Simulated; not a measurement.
# Timings for NaGa16O24: PBE, HSE06 and more

The system is a supercell of composition NaGa16O24. A run at the HSE06 level (41 atoms, 1×1×1 shifted k mesh) finished in 3.2 min, on 8 threads of an Intel Xeon Platinum 8259CL (Cascade Lake), building on an earlier run.

Cell: 41 atoms, edges of 5.399, 10.798 and 10.798 Å, angles of 55.9°, 9.82 Å³ per atom. Single points with forces, computed with an electronic-structure code. Settings: a 1×1×1 shifted k mesh; spin-polarised; total moment held. Each run used 8 threads of an Intel Xeon Platinum 8259CL (Cascade Lake).

| Method | Basis | Gap (eV) | Largest force (eV/Å) | Net moment (μB) | Wall time | Notes |
| --- | --- | --- | --- | --- | --- | --- |
| LDA | PAW (an earlier set), 420 eV | 0.05 | 0.147 | 1.00 | 10 s |  |
| PBE | PAW (an earlier set), 550 eV | 0.06 | 0.021 | 1.00 | 12 s |  |
| r²SCAN | PAW (an earlier set), 500 eV | 0.11 | 0.118 | 1.00 | 17 s |  |
| HSE06 | PAW (an earlier set), 420 eV | 0.52 | 0.130 | 1.00 | 3.2 min | started from an earlier run; also populations, field gradients and analysis of states |

No ratio to PBE is drawn for r²SCAN or HSE06, since the runs differ in settings. The gap is 0.47 eV wider with HSE06 than with LDA. At one k point in this cell, the results of HSE06 may be off.

The HSE06 run was launched with `dft run input.yaml --threads 8 --pin off --max-ram 18841MiB --backend cpu --events-out ev --progress --plain --runs-dir out`.

Times are wall-clock times, each measured once on a host shared with other jobs, which makes it rough. The program was a development build of December 2026, and later builds may differ in speed. With spin, its times can include a search for a lower state. Gaps lie between the cell's highest filled and lowest empty level on the k mesh. The 1×1×1 mesh is coarse, and a denser one would cost more. The results hold for the settings shown, and need not be converged.
